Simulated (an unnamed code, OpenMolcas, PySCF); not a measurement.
# The cost of calculations on COP

COP (SMILES [O-]C#P) has 3 atoms, and is taken here with a charge of −1 and with spin multiplicity 1.

Neighbour distances: C–P 1.58 Å, C–O 1.19 Å. Single points, run with the unnamed code. Settings: STO-3G (19 functions). Hardware for each run: 1 thread of an Arm Neoverse V1.

| Method | Energy (hartree) | Correlation energy (hartree) | Wall time | Notes |
| --- | --- | --- | --- | --- |
| PBE | −448.84423 | – | 0.82 s |  |
| SVWN5 | −446.96178 | – | 0.56 s |  |
| r²SCAN | −449.07624 | – | 2.0 s |  |
| HF | −447.92112 | – | 0.10 s |  |
| B3LYP | −449.11653 | – | 0.86 s |  |
| PBE0 | −448.89197 | – | 0.81 s |  |
| ωB97M-V | −449.14689 | – | 13 s |  |
| B2PLYP | −448.81938 | – | 1.1 s | 7 frozen orbitals |
| MP2 | −448.11049 | −0.18938 | 0.12 s | 7 frozen orbitals |
| RPA@PBE | −448.18273 | −0.27879 | 1.2 s | 7 frozen orbitals |
| CCSD(T) | −448.11805 | −0.19693 | 0.20 s | 7 frozen orbitals |
| CCSDT | −448.11773 | −0.19661 | 0.38 s | 7 frozen orbitals |
| CCSDT(Q) | −448.11858 | −0.19746 | 0.58 s | 7 frozen orbitals |
| CCSDTQ | −448.11840 | −0.19728 | 9.6 s | 7 frozen orbitals |
| full CI | −448.11852 | – | 0.72 s | 7 frozen orbitals |

With matching settings and hardware, ωB97M-V took about 6.3 times as long as r²SCAN, B2PLYP about 0.52 times and RPA@PBE about 0.61 times. A ratio under one can come from fewer iterations or a quieter host. No ratio to r²SCAN is drawn for the other higher levels, because of different settings or a very short run. CCSDTQ lies 0.35 millihartree below CCSD(T).

The geometry is the same as above. Single points, run with PySCF 2.14.0. Settings: STO-3G (19 functions). Hardware for each run: 1 thread of an Intel Xeon Platinum 8375C (Ice Lake).

| Method | Energy (hartree) | Correlation energy (hartree) | HOMO–LUMO gap (eV) | Notes |
| --- | --- | --- | --- | --- |
| PBE | −448.84423 | – | 5.46 |  |
| r²SCAN | −449.07625 | – | 5.86 |  |
| B3LYP | −449.11653 | – | 7.09 |  |
| B2PLYP | −448.81938 | – | – | 7 frozen orbitals |
| MP2 | −448.11049 | −0.18938 | – | 7 frozen orbitals |
| CISD | −448.08942 | −0.16830 | – | 7 frozen orbitals |
| CCSD(T) | −448.11805 | −0.19693 | – | 7 frozen orbitals |
| CCSDTQ | −448.11840 | −0.19728 | – | 7 frozen orbitals |

The highest filled level lies above zero in at least one run, where the extra charge is then held only by the finite basis. CCSDTQ lies 0.35 millihartree below CCSD(T).

The geometry is the same as above. Single points, run with OpenMolcas 26.06. Each one ran with 1 thread of an Arm Neoverse V2.

| Method | Basis | Energy (hartree) | Correlation energy (hartree) | HOMO–LUMO gap (eV) | Notes |
| --- | --- | --- | --- | --- | --- |
| BLYP | def2-TZVP (99 functions) | −454.76387 | – | 4.45 | also forces |
| HF | def2-SVP (46 functions) | −453.26602 | – | 12.78 | also forces |
| PBE0 | def2-SVP (46 functions) | −454.25772 | – | 6.78 | also forces |
| CCSD | 6-311G** (63 functions) | −453.95312 | −0.44713 | – | 7 frozen orbitals; RICD fitting |

No ratio to BLYP/def2-TZVP is drawn for PBE0/def2-SVP or CCSD/6-311G**, since the runs differ in settings. The highest filled level lies above zero in at least one run, where the extra charge is then held only by the finite basis.

The CCSD/6-311G** run was launched with `pymolcas run.inp > run.log`.

Times are wall-clock times, each measured once on a shared host, where other jobs can slow it. The unnamed code was a development build of December 2026, and later builds may differ in speed. Unless noted, its times include a search for a lower state from other starts. Results belong to these settings; their convergence is not shown here.
